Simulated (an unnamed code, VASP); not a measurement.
Timings for LuZn: PBE and r²SCAN

The system is a crystal of composition LuZn. A run at the r²SCAN level (4 atoms, 7×7×4 k mesh) finished in 8.9 min in VASP, with 1 MPI rank on an Intel Xeon.

Starting cell: 4 atoms, space group P6_3mc, edges of 3.358, 3.358 and 10.292 Å, angles of 90°, 90° and 120°, 25.13 Å³ per atom. Relaxation of cell and atoms, run with the unnamed code. Settings: plane waves to 420 eV with PAW; an 18×18×6 k mesh; no spin polarisation; PBE. Result: relaxed volume 24.96 Å³/atom, no gap.

Another cell: 4 atoms, space group P6_3/mmc, edges of 4.869, 4.869 and 5.684 Å, angles of 90°, 90° and 120°, 29.18 Å³ per atom. Single point with forces and stress, run with VASP 6.6.1. Settings: plane waves to 660 eV with PAW (Lu, Zn); a 7×7×4 k mesh; no spin polarisation. r²SCAN took 8.9 min with 1 MPI rank on an Intel Xeon. Result: no gap, pressure 0.2 GPa.

The time of r²SCAN includes a first step with PBE, which took 2.3 min.

Each step of the r²SCAN run was launched with:
    mpirun -np 1 vasp_std > vasp.out

Times are wall-clock times, each measured once on a shared host, where other jobs can slow it. Results belong to these settings; their convergence is not shown here.
